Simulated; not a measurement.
# The cost of calculations on GeSiH4S

GeSiH4S (SMILES S=[SiH][GeH3]) has 7 atoms, and is taken here as neutral and with spin multiplicity 1. A run at the r²SCAN-D4/def2-SVP level (88 basis functions) needed 1.6 s, on 2 threads of an Arm Neoverse V1. Every run below took under ten seconds.

Neighbour distances: Ge–Si 2.34 Å, Si–S 1.99 Å, Ge–H 1.49 to 1.50 Å, Si–H 1.46 Å. Single points, run with an electronic-structure code. Hardware for each run: 2 threads of an Arm Neoverse V1.
- r²SCAN-D4 (def2-SVP, 88 functions; no search from other starts): 1.6 s; energy −2766.55583 hartree
- HF (STO-3G, 40 functions): 0.18 s; energy −2732.84456 hartree

No ratio is drawn from the two times, since the runs differ in settings.

The r²SCAN-D4/def2-SVP run was launched with `dft run input.yaml --threads 2 --pin off --max-ram 4350MiB --events-out events.jsonl --progress --plain --runs-dir runs`.

Each time is the wall time of a single run on a host shared with other jobs, which makes it rough. The times of the program are those of a development build of December 2026. Unless noted, its times include a search for a lower state from other starts. Results belong to these settings; their convergence is not shown here.
